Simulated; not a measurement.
The cost of calculations on FeN3H9Br3

FeN3H9Br3 has 16 atoms, and is taken here as neutral and with spin multiplicity 6, which need not be its ground state. A run at the MP2/def2-TZVP level (336 basis functions) took 23 s, on 4 threads of an Intel Xeon 6975P-C (Granite Rapids), building on an earlier run. Every run below took under a minute.

Neighbour distances: Fe–Br 2.42 to 2.51 Å, Fe–N 2.19 to 2.27 Å, N–H 1.02 Å. Single points, computed with an electronic-structure code. Settings: unrestricted; no search from other starts; started from an earlier run. Hardware for each run: 4 threads of an Intel Xeon 6975P-C (Granite Rapids).

Method      Basis                      Energy (hartree)  Correlation energy (hartree)  Wall time  Notes
PBE-D4      def2-TZVP (336 functions)  −9154.58018       –                             7.0 s
B97M-V      def2-TZVP (336 functions)  −9154.47017       –                             26 s
r²SCAN-D4   def2-TZVP (336 functions)  −9156.03374       –                             14 s
HF          STO-3G (96 functions)      −9049.83406       –                             1.6 s
PBE0-D4     def2-TZVP (336 functions)  −9154.86794       –                             29 s
r²SCANh-D4  def2-TZVP (336 functions)  −9156.00503       –                             37 s
MP2         def2-TZVP (336 functions)  −9150.52191       −1.92428                      23 s       35 frozen orbitals

No ratio to PBE-D4/def2-TZVP is drawn for the higher levels, because of a start from an earlier run.

The MP2/def2-TZVP run was launched with:
    dft run in.yaml --threads 4 --pin off --events-out ev --progress --plain --max-ram 9574MiB

Times are wall-clock times, each measured once on a shared host, where other jobs can slow it. The program was a development build of December 2026, and later builds may differ in speed. Results belong to these settings; their convergence is not shown here.
